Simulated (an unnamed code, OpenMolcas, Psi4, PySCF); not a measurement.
What PBE and CCSD(T) cost for GeClF

GeClF (SMILES [F][Ge][Cl]) has 3 atoms, and is taken here as neutral and with spin multiplicity 3, which need not be its ground state.

Neighbour distances: Ge–Cl 2.18 Å, Ge–F 1.75 Å. Single points, computed with PySCF 2.14.0. Settings: STO-3G (32 functions); unrestricted. Each one ran with 1 thread of an Intel Xeon Platinum 8488C (Sapphire Rapids).

Method   Energy (hartree)  Correlation energy (hartree)  Dipole (D)  Wall time  Notes
PBE      −2605.89865       –                             2.06        8.7 s
SVWN5    −2601.03947       –                             1.97        5.4 s
r²SCAN   −2606.61656       –                             2.22        15 s
B3LYP    −2606.53922       –                             2.34        13 s
M06-2X   −2606.55898       –                             3.01        17 s
PBE0     −2606.14417       –                             2.49        8.7 s
B2PLYP   −2605.96937       –                             –           9.0 s      15 frozen orbitals
MP2      −2604.37506       −0.03944                      –           1.1 s      15 frozen orbitals
CISD     −2604.38980       −0.05419                      –           1.0 s      15 frozen orbitals
CCSD(T)  −2604.39291       −0.05730                      –           1.1 s      15 frozen orbitals
CCSDT    −2604.39406       −0.05845                      –           6.3 s      15 frozen orbitals

With matching settings and hardware, PBE0 took about as long as PBE, B2PLYP about as long and CCSDT about 0.72 times as long. A ratio under one can come from fewer iterations or a quieter host. No ratio to PBE is drawn for MP2, CISD or CCSD(T), because of a very short run. CCSDT lies 1.15 millihartree below CCSD(T).

The geometry is the same as above. Single points, computed with Psi4 1.11. Settings: def2-TZVP (116 functions); unrestricted.

Method  Energy (hartree)  Correlation energy (hartree)  Dipole (D)  Hardware                                               Notes
PBE     −2636.48313       –                             1.75        1 thread, Intel Xeon Platinum 8259CL (Cascade Lake)    also forces
r²SCAN  −2636.99758       –                             1.99        1 thread, Intel Xeon Platinum 8259CL (Cascade Lake)    also forces
HF      −2634.35839       –                             2.83        1 thread, Intel Xeon Platinum 8488C (Sapphire Rapids)  also forces
B3LYP   −2637.13224       –                             2.00        1 thread, Intel Xeon Platinum 8488C (Sapphire Rapids)  also forces
B2PLYP  −2636.52348       –                             –           1 thread, Intel Xeon 6975P-C (Granite Rapids)          15 frozen orbitals; density fitting for correlation
MP2     −2634.99263       −0.63424                      –           1 thread, Intel Xeon Platinum 8488C (Sapphire Rapids)  15 frozen orbitals
MP3     −2634.99708       −0.63869                      –           1 thread, Intel Xeon Platinum 8259CL (Cascade Lake)    15 frozen orbitals

No ratio to PBE is drawn for the higher levels, since the runs differ in hardware or settings.

The geometry is the same as above. Single points, run with OpenMolcas 26.06. Settings: def2-TZVP (116 functions); unrestricted. Hardware for each run: 1 thread of an Arm Neoverse V1.

Method  Energy (hartree)  Dipole (D)
PBE     −2636.48313       1.75
r²SCAN  −2636.99771       1.99
HF      −2634.35839       2.83
B3LYP   −2637.13224       2.00

The geometry is the same as above. Single points, run with the unnamed code. Settings: def2-TZVP (116 functions); unrestricted. Each one ran with 1 thread of an Arm Neoverse V2.

Method   Energy (hartree)  Correlation energy (hartree)  Notes
PBE      −2636.48313       –
r²SCAN   −2636.99783       –
HF       −2634.35839       –
PBE0     −2636.56684       –
MP2      −2634.99263       −0.63424                      15 frozen orbitals
CCSD(T)  −2635.03199       −0.67360                      15 frozen orbitals

No ratio to PBE is drawn for the higher levels, because of different settings or searches for a lower state. MP2 gives 94 % of the correlation energy of CCSD(T).

The CCSD(T)/def2-TZVP run was launched with:
    dft run in.yaml --threads 1 --pin off --max-ram 3480MiB --events-out events.jsonl --progress --plain --runs-dir runs

Times are wall-clock times, each measured once on a shared host, where other jobs can slow it. Results belong to these settings; their convergence is not shown here.
